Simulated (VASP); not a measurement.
# How long does HSE06 take for OsIr3?

The system is a crystal of composition OsIr3. A run at the HSE06 level (4 atoms, 3×3×3 k mesh) finished in 6.9 min in VASP, with 1 MPI rank on an Intel Xeon Platinum 8488C (Sapphire Rapids). Every run below took under ten minutes.

Starting cell: 4 atoms, space group Pm-3m, edges of 3.848 Å, angles of 90°, 14.25 Å³ per atom. Relaxations of cell and atoms, run with VASP 6.6.1. Settings: no spin polarisation.

| Method | Basis | k mesh | Relaxed volume (Å³/atom) | Gap (eV) | Wall time | Hardware |
| --- | --- | --- | --- | --- | --- | --- |
| LDA | PAW (Ir, Os), 600 eV | 6×6×6 | 13.88 | none | 60 s | 1 MPI rank, AMD EPYC (Zen 5) |
| PBEsol | PAW (Ir, Os), 600 eV | 7×7×7 | 14.05 | none | 45 s | 1 MPI rank, Intel Xeon 6975P-C (Granite Rapids) |
| r²SCAN | PAW (Ir, Os), 660 eV | 6×6×6 | 14.22 | none | 3.7 min | 1 MPI rank, AMD EPYC (Zen 5) |

No ratio to LDA is drawn for r²SCAN, since the runs differ in settings. The time of r²SCAN includes a first relaxation with PBE, which took 52 s.

Another cell: 4 atoms, space group Pm-3m, edges of 3.824 Å, angles of 90°, 13.98 Å³ per atom. Single point with fields on a grid, computed with VASP 6.6.1. Settings: plane waves to 520 eV with PAW (Ir, Os); a 3×3×3 k mesh; no spin polarisation. HSE06 took 6.9 min with 1 MPI rank on an Intel Xeon Platinum 8488C (Sapphire Rapids). Result: no gap, pressure 3.0 GPa.

The time of HSE06 includes a first step with PBE, which took 6.0 s.

Each step of the HSE06 run was launched with `mpirun -np 1 vasp_std > vasp.out`.

Times are wall-clock times, each measured once on a shared host, where other jobs can slow it. The 3×3×3 mesh is coarse, and a denser one would cost more. The results hold for the settings shown, and need not be converged.
